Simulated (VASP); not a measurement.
# The cost of calculations on IClF

The system is a crystal of composition IClF. A run at the PBE0 level (6 atoms, 3×3×1 k mesh) finished in 2.8 min in VASP, with 1 MPI rank on an Intel Xeon Platinum 8488C (Sapphire Rapids). Every run below took under five minutes.

Cell: 6 atoms, space group Pmmn, edges of 4.074, 3.633 and 8.702 Å, angles of 90°, 21.46 Å³ per atom. Single points with forces, stress and fields on a grid, computed with VASP 6.6.1. Settings: no spin polarisation.
- PBE (plane waves to 600 eV with PAW (Cl, F, I); 5×5×2 mesh): 84 s with 1 MPI rank on an Intel Xeon Platinum 8481C (Sapphire Rapids); no gap, pressure 35.5 GPa, largest force 6.741 eV/Å
- PBE0 (plane waves to 520 eV with PAW (Cl, F, I); 3×3×1 mesh): 2.8 min with 1 MPI rank on an Intel Xeon Platinum 8488C (Sapphire Rapids); no gap, pressure 32.5 GPa, largest force 7.035 eV/Å

No cost ratio is given, since the runs differ in hardware and settings. The forces show that the atoms are well away from equilibrium. The time of PBE0 includes a first step with PBE, which took 12 s.

Each step of the PBE0 run was launched with `mpirun -np 1 vasp_std > vasp.out`.

Each time is the wall time of a single run on a shared host, where other jobs can slow it. The 3×3×1 mesh is coarse, and a denser one would cost more. The results hold for the settings shown, and need not be converged.
